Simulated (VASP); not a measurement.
# Timings for Cs3LaO3: PBE and r²SCAN

The system is a crystal of composition Cs3LaO3. A run at the r²SCAN level (14 atoms, 3×3×3 k mesh) needed 26 min in VASP, with 1 MPI rank on an Intel Xeon 6975P-C (Granite Rapids).

Cell: 14 atoms, space group C2/m, edges of 7.801, 7.801 and 7.834 Å, angles of 94.7°, 94.7° and 116.5°, 30.11 Å³ per atom. Single points with forces, stress and field gradients, run with VASP 6.6.1. Settings: a 3×3×3 k mesh; no spin polarisation.
- PBE+U (plane waves to 520 eV with PAW (Cs_sv, La, O); U = 6 eV on La): 7.2 min with 1 MPI rank on an Intel Xeon Platinum 8488C (Sapphire Rapids); gap 1.77 eV, pressure 0.7 GPa, largest force 0.486 eV/Å
- r²SCAN (plane waves to 580 eV with PAW (Cs_sv, La, O)): 26 min with 1 MPI rank on an Intel Xeon 6975P-C (Granite Rapids); gap 2.10 eV, pressure −1.2 GPa, largest force 0.437 eV/Å

No ratio is drawn from the two times, since the runs differ in hardware and settings. The time of r²SCAN includes a first step with PBE, which took 6.2 min. A busy host probably lengthened the run of r²SCAN.

Each step of the r²SCAN run was launched with `mpirun -np 1 vasp_std > vasp.out`.

Times are wall-clock times, each measured once on a shared host, where other jobs can slow it. Gaps are read on the k mesh, which can miss the band edges. Results belong to these settings; their convergence is not shown here.
